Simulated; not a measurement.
# How long does CCSD(T) take for CH3NO?

CH3NO has 6 atoms, and is taken here with a charge of +1 and with spin multiplicity 2. A run at the CCSD(T)/def2-TZVPP level (135 basis functions) needed 21 s, on 4 threads of an Arm Neoverse V1. Every run below took under a minute.

Neighbour distances: N–O 1.38 Å, C–N 1.26 Å, O–H 0.96 Å, C–H 1.08 to 1.09 Å. Single points, run with an electronic-structure code. Settings: unrestricted. Each run used 4 threads of an Arm Neoverse V1.

| Method | Basis | Energy (hartree) | Correlation energy (hartree) | Wall time | Notes |
| --- | --- | --- | --- | --- | --- |
| PBE-D4 | def2-TZVPP (135 functions) | −169.31839 | – | 2.6 s |  |
| r²SCAN-D4 | def2-TZVPP (135 functions) | −169.41414 | – | 6.0 s |  |
| B3LYP-D4 | def2-TZVPP (135 functions) | −169.50818 | – | 3.2 s |  |
| PBE0-D4 | def2-TZVPP (135 functions) | −169.31253 | – | 3.2 s |  |
| ωB97M-V | def2-TZVPP (135 functions) | −169.44151 | – | 9.5 s |  |
| B2PLYP | def2-TZVPP (135 functions) | −169.37538 | – | 3.7 s | 3 frozen orbitals |
| MP2 | def2-QZVPP (261 functions) | −169.17102 | −0.58945 | 14 s | 3 frozen orbitals |
| CCSD(T) | def2-TZVPP (135 functions) | −169.17791 | −0.60408 | 21 s | 3 frozen orbitals |

No ratio to PBE-D4/def2-TZVPP is drawn for the higher levels, because of different settings or searches for a lower state.

The CCSD(T)/def2-TZVPP run was launched with `dft run in.yaml --threads 4 --pin off --events-out ev --progress --plain --max-ram 10444MiB`.

Times are wall-clock times, each measured once on a host shared with other jobs, which makes it rough. The times of the program are those of a development build of December 2026. Unless noted, its times include a search for a lower state from other starts. The results hold for the settings shown, and need not be converged.
